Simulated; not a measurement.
# CsFe2As2 at 3 levels of theory: results, times and hardware

The system is a crystal of composition CsFe2As2. A run at the r²SCAN level (5 atoms, 8×8×8 k mesh) finished in 4.6 min, on 2 threads of an Intel Xeon at 2.5 GHz (Skylake/Cascade Lake). Every run below took under ten minutes.

Cell: 5 atoms, space group I4/mmm, edges of 8.417 Å, angles of 154.8°, 154.8° and 35.9°, 21.59 Å³ per atom. Single points with forces, stress and populations, run with an electronic-structure code. Settings: spin-polarised.

| Method | Basis | k mesh | Gap (eV) | Pressure (GPa) | Largest force (eV/Å) | Net moment (μB) | Wall time | Hardware |
| --- | --- | --- | --- | --- | --- | --- | --- | --- |
| LDA | PAW, 420 eV | 8×8×8 | none | −7.3 | 1.427 | 1.73 | 40 s | 2 threads, Arm Neoverse V1 |
| PBEsol | PAW, 420 eV | 8×8×8 | none | −4.1 | 0.825 | 2.14 | 39 s | 2 threads, Arm Neoverse V1 |
| r²SCAN | PAW, 500 eV | 8×8×8 | none | 0.1 | 0.021 | 2.97 | 4.6 min | 2 threads, Intel Xeon at 2.5 GHz (Skylake/Cascade Lake) |
| r²SCAN | PAW, 500 eV | 14×14×14 | none | 0.2 | 0.003 | 3.02 | 8.8 min | 2 threads, Intel Xeon at 2.5 GHz (Skylake/Cascade Lake) |

No ratio to LDA is drawn for r²SCAN (8×8×8 mesh) or r²SCAN (14×14×14 mesh), since the runs differ in hardware and settings.

Starting cell: 5 atoms, space group I4/mmm, edges of 8.436 Å, angles of 154.9°, 154.9° and 35.8°, 21.59 Å³ per atom. Relaxation at fixed volume, run with an electronic-structure code. Further output: populations. Settings: plane waves to 500 eV with PAW; a 10×10×10 k mesh; spin-polarised. r²SCAN took 3.5 min on 4 threads of an Arm Neoverse V2. Result: no gap, net moment 3.02 μB.

The r²SCAN (single point, 8×8×8 mesh) run was launched with `dft run input.yaml --threads 2 --pin off --max-ram 5120MiB --backend cpu --events-out ev --progress --plain --runs-dir out`.

Each time is the wall time of a single run on a host shared with other jobs, which makes it rough. The program was a development build of December 2026, and later builds may differ in speed. With spin, its times can include a search for a lower state. Some runs may not have reached the lowest state. Results belong to these settings; their convergence is not shown here.
